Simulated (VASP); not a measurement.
The cost of calculations on FeCuSO

The system is a crystal of composition FeCuSO. A run at the r²SCAN level (8 atoms, 7×7×4 k mesh) needed 7.2 min in VASP, with 1 MPI rank on an AMD EPYC (Zen 5). Every run below took under ten minutes.

Cell: 8 atoms, space group P4/nmm, edges of 3.822, 3.822 and 8.645 Å, angles of 90°, 15.78 Å³ per atom. Single points with forces and stress, computed with VASP 6.6.1. Settings: plane waves to 520 eV with PAW (Cu, Fe, O, S); a 7×7×4 k mesh; no spin polarisation. Each run used 1 MPI rank on an AMD EPYC (Zen 5).

Method  Gap (eV)  Pressure (GPa)  Largest force (eV/Å)  Wall time  Notes
PBE     none      −10.2           0.826                 2.7 min
r²SCAN  none      −13.5           1.274                 7.2 min    also fields on a grid

No cost ratio is given, since the runs differ in settings. The forces show that the atoms are well away from equilibrium. The time of r²SCAN includes a first step with PBE, which took 2.0 min.

Each step of the r²SCAN run was launched with:
    mpirun -np 1 vasp_std > vasp.out

Times are wall-clock times, each measured once on a shared host, where other jobs can slow it. Results belong to these settings; their convergence is not shown here.
